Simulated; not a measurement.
# How long does HSE06 take for CdSe?

The system is a periodic cell of composition CdSe. A run at the HSE06 level (32 atoms, 1×1×1 shifted k mesh) took 34 s, on one NVIDIA H100 GPU and 2 threads of an AMD EPYC 7R13 (Zen 3).

Cell: 32 atoms, space group P6_3mc, edges of 8.680, 8.680 and 14.156 Å, angles of 90°, 90° and 120°, 28.87 Å³ per atom. Single points with forces, run with an electronic-structure code. Settings: a 1×1×1 shifted k mesh; no spin polarisation. Hardware for each run: one NVIDIA H100 GPU and 2 threads of an AMD EPYC 7R13 (Zen 3).

| Method | Basis | Gap (eV) | Pressure (GPa) | Largest force (eV/Å) | Wall time | Notes |
| --- | --- | --- | --- | --- | --- | --- |
| LDA | PAW (an earlier set), 420 eV | 2.67 | −3.7 | 0.116 | 2.1 s | also stress |
| PBE | PAW (an earlier set), 420 eV | 2.85 | – | 0.113 | 2.5 s |  |
| r²SCAN | PAW (an earlier set), 500 eV | 3.30 | −0.6 | 0.116 | 3.0 s | also stress |
| HSE06 | PAW (an earlier set), 420 eV | – | −0.4 | 0.117 | 34 s | also stress |

No ratio to PBE is drawn for r²SCAN or HSE06, since the runs differ in settings. At one k point in this cell, the results of HSE06 may be off.

Times are wall-clock times, each measured once on a shared host, where other jobs can slow it. Other jobs may have used the GPU too. The times of the program are those of a development build of December 2026. Gaps are read on the k mesh, which can miss the band edges. The 1×1×1 mesh is coarse, and a denser one would cost more. The results hold for the settings shown, and need not be converged.
